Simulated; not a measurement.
# How long does RPA@PBE take for C4H4PdS4?

C4H4PdS4 has 13 atoms, and is taken here with a charge of −2 and with spin multiplicity 1. A run at the RPA@PBE/def2-SVPD level (254 basis functions) needed 8.0 s, on 4 threads of an AMD EPYC 9R45 (Zen 5), building on an earlier run. Every run below took under a minute.

Neighbour distances: Pd–S 2.37 Å, C–S 1.77 Å, C–C 1.36 Å, C–H 1.11 Å. Single points, computed with an electronic-structure code. Settings: no search from other starts; started from an earlier run. Hardware for each run: 4 threads of an AMD EPYC 9R45 (Zen 5).

| Method | Basis | Energy (hartree) | Correlation energy (hartree) | HOMO–LUMO gap (eV) | Wall time | Notes |
| --- | --- | --- | --- | --- | --- | --- |
| PBE-D4 | def2-SVPD (254 functions) | −1874.20501 | – | 1.17 | 2.7 s | core potential |
| r²SCAN-D4 | def2-TZVPD (408 functions) | −1875.61629 | – | 1.40 | 11 s | core potential; also forces |
| HF | STO-3G (87 functions) | −6613.77570 | – | 12.41 | 1.2 s |  |
| B3LYP-D4 | def2-TZVPD (408 functions) | −1875.89450 | – | 2.26 | 10 s | core potential |
| HSE06-D4 | def2-TZVPD (408 functions) | −1874.97536 | – | 1.98 | 12 s | core potential |
| PBE0-D4 | def2-SVPD (254 functions) | −1874.29255 | – | 2.92 | 4.4 s | core potential |
| MP2 | def2-SVPD (254 functions) | −1871.93362 | −1.57237 | – | 5.5 s | 24 frozen orbitals; core potential |
| RPA@PBE | def2-SVPD (254 functions) | −1872.62908 | −2.38820 | – | 8.0 s | 24 frozen orbitals; core potential |

No ratio to PBE-D4/def2-SVPD is drawn for the higher levels, because of different settings or a start from an earlier run. The highest filled level lies above zero in at least one run, where the extra charge is then held only by the finite basis.

The RPA@PBE/def2-SVPD run was launched with `dft run in.yaml --threads 4 --pin off --events-out ev --progress --plain --max-ram 8704MiB`.

Each time is the wall time of a single run on a shared host, where other jobs can slow it. The times of the program are those of a development build of December 2026. Results belong to these settings; their convergence is not shown here.
